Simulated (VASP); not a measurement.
# Timings for Mg2CdGe2: PBE and HSE06

The system is a crystal of composition Mg2CdGe2. A run at the HSE06 level (5 atoms, 3×3×2 k mesh) finished in 5.4 min in VASP, with 1 MPI rank on an Intel Xeon Platinum 8488C (Sapphire Rapids). Every run below took under ten minutes.

Cell: 5 atoms, space group P4/mmm, edges of 4.196, 4.196 and 5.692 Å, angles of 90°, 20.04 Å³ per atom. Single points with forces and stress, computed with VASP 6.6.1. Settings: plane waves to 520 eV with PAW (Cd, Ge_d, Mg); no spin polarisation. Each run used 1 MPI rank on an Intel Xeon Platinum 8488C (Sapphire Rapids).

| Method | k mesh | Gap (eV) | Pressure (GPa) | Largest force (eV/Å) | Wall time | Notes |
| --- | --- | --- | --- | --- | --- | --- |
| PBE | 4×4×3 shifted | none | 8.7 | 2.510 | 19 s | also fields on a grid |
| HSE06 | 3×3×2 | none | 7.8 | 2.554 | 5.4 min | PRECFOCK = Fast |

No ratio is drawn from the two times, since the runs differ in settings. The forces show that the atoms are well away from equilibrium. The time of HSE06 includes a first step with PBE, which took 12 s.

Each step of the HSE06 run was launched with `mpirun -np 1 vasp_std > vasp.out`.

Each time is the wall time of a single run on a host shared with other jobs, which makes it rough. The 3×3×2 mesh is coarse, and a denser one would cost more. The results hold for the settings shown, and need not be converged.
